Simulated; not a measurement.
Timings for CH4AlGeIn: HF and r²SCAN

CH4AlGeIn has 8 atoms, and is taken here as neutral and with spin multiplicity 1. A run at the r²SCAN-D4/def2-SVP level (110 basis functions) finished in 2.5 s, on 2 threads of an Arm Neoverse V1. Every run below took under ten seconds.

Neighbour distances include: In–Al 3.17 Å, In–C 2.44 Å, Al–Ge 2.67 Å, Ge–C 1.95 Å. Single points, run with an electronic-structure code. Hardware for each run: 2 threads of an Arm Neoverse V1.

Method     Basis                     Energy (hartree)  Wall time  Notes
r²SCAN-D4  def2-SVP (110 functions)  −2549.68050       2.5 s      no search from other starts; core potential
HF         STO-3G (63 functions)     −8013.24991       0.74 s

No ratio is drawn from the two times, since the runs differ in settings.

The r²SCAN-D4/def2-SVP run was launched with:
    dft run input.yaml --threads 2 --pin off --max-ram 4350MiB --events-out events.jsonl --progress --plain --runs-dir runs

Each time is the wall time of a single run on a host shared with other jobs, which makes it rough. The program was a development build of December 2026, and later builds may differ in speed. Unless noted, its times include a search for a lower state from other starts. Results belong to these settings; their convergence is not shown here.
